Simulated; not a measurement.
Timings for CHI2: PBE, CCSD(T) and more

CHI2 (SMILES I[CH]I) has 4 atoms, and is taken here as neutral and with spin multiplicity 4, which need not be its ground state. A run at the CCSD(T)/def2-SVP level (71 basis functions) took 94 s, on 1 thread of an Arm Neoverse V2.

Neighbour distances: C–I 2.04 Å, C–H 1.08 Å. Single points, computed with an electronic-structure code. Settings: def2-SVP (71 functions); unrestricted; core potential. Each run used 1 thread of an Arm Neoverse V2.

Method   Energy (hartree)  Correlation energy (hartree)  Wall time  Notes
PBE      −633.78981        –                             18 s
SVWN5    −632.67869        –                             8.4 s
r²SCAN   −634.07189        –                             44 s
HF       −631.50908        –                             10 s
B3LYP    −634.04326        –                             29 s
HSE06    −633.83021        –                             33 s
PBE0     −633.83431        –                             28 s
B2PLYP   −633.23541        –                             37 s       9 frozen orbitals
MP2      −631.84536        −0.33629                      14 s       9 frozen orbitals
RPA@PBE  −632.04771        −0.59063                      31 s       9 frozen orbitals
CCSD(T)  −631.88571        −0.37663                      94 s       9 frozen orbitals

No ratio to PBE is drawn for the higher levels, because of different settings or searches for a lower state. MP2 gives 89 % of the correlation energy of CCSD(T).

The CCSD(T) run was launched with:
    dft run molecule.yaml --threads 1 --pin off --max-ram 2610MiB --events-out events.jsonl --progress --plain --runs-dir runs

Each time is the wall time of a single run on a shared host, where other jobs can slow it. The times of the program are those of a development build of December 2026. Unless noted, its times include a search for a lower state from other starts. Results belong to these settings; their convergence is not shown here.
